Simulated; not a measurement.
# LiSiNH2: results and run times by method

LiSiNH2 has 5 atoms, and is taken here as neutral and with spin multiplicity 1. A run at the CCSD(T)/def2-TZVPP level (120 basis functions) finished in 1.6 s, on 2 threads of an AMD EPYC 9R45 (Zen 5). Every run below took under ten seconds.

Neighbour distances include: Si–N 1.67 Å, Li–Si 2.41 Å, Li–N 1.79 Å, Si–H 1.53 Å. Single points, computed with an electronic-structure code. Settings: def2-TZVPP (120 functions). Each one ran with 2 threads of an AMD EPYC 9R45 (Zen 5).
- PBE-D4: 0.45 s; energy −352.76714 hartree
- r²SCAN-D4: 0.75 s; energy −352.93787 hartree
- B3LYP-D4: 0.50 s; energy −353.03864 hartree
- PBE0-D4: 0.45 s; energy −352.79570 hartree, HOMO–LUMO gap 4.65 eV
- ωB97M-V: 1.5 s; energy −352.95492 hartree
- CCSD(T) (6 frozen orbitals): 1.6 s; energy −352.43215 hartree, correlation energy −0.40751 hartree

At the same numerical settings on the same kind of machine, CCSD(T) took about 1.1 times as long as ωB97M-V.

The CCSD(T) run was launched with `dft run in.yaml --threads 2 --pin off --events-out ev --progress --plain --max-ram 4352MiB`.

Each time is the wall time of a single run on a shared host, where other jobs can slow it. The program was a development build of December 2026, and later builds may differ in speed. Unless noted, its times include a search for a lower state from other starts. The results hold for the settings shown, and need not be converged.
